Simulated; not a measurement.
BSi2H5O: results and run times by method

BSi2H5O (SMILES B[Si]O[SiH3]) has 9 atoms, and is taken here as neutral and with spin multiplicity 1. A run at the r²SCAN-D4/def2-SVP level (89 basis functions) needed 1.6 s, on 2 threads of an Arm Neoverse V1.

Neighbour distances: Si–O 1.62 to 1.63 Å, B–Si 1.86 Å, Si–H 1.46 Å, B–H 1.18 Å. Single points, computed with an electronic-structure code. Hardware for each run: 2 threads of an Arm Neoverse V1.

Method     Basis                    Energy (hartree)  Wall time  Notes
r²SCAN-D4  def2-SVP (89 functions)  −681.64646        1.6 s      no search from other starts
HF         STO-3G (33 functions)    −672.24886        0.14 s

No ratio is drawn from the two times, since the runs differ in settings.

The r²SCAN-D4/def2-SVP run was launched with:
    dft run input.yaml --threads 2 --pin off --max-ram 4350MiB --events-out events.jsonl --progress --plain --runs-dir runs

Each time is the wall time of a single run on a host shared with other jobs, which makes it rough. The times of the program are those of a development build of December 2026. Unless noted, its times include a search for a lower state from other starts. Results belong to these settings; their convergence is not shown here.
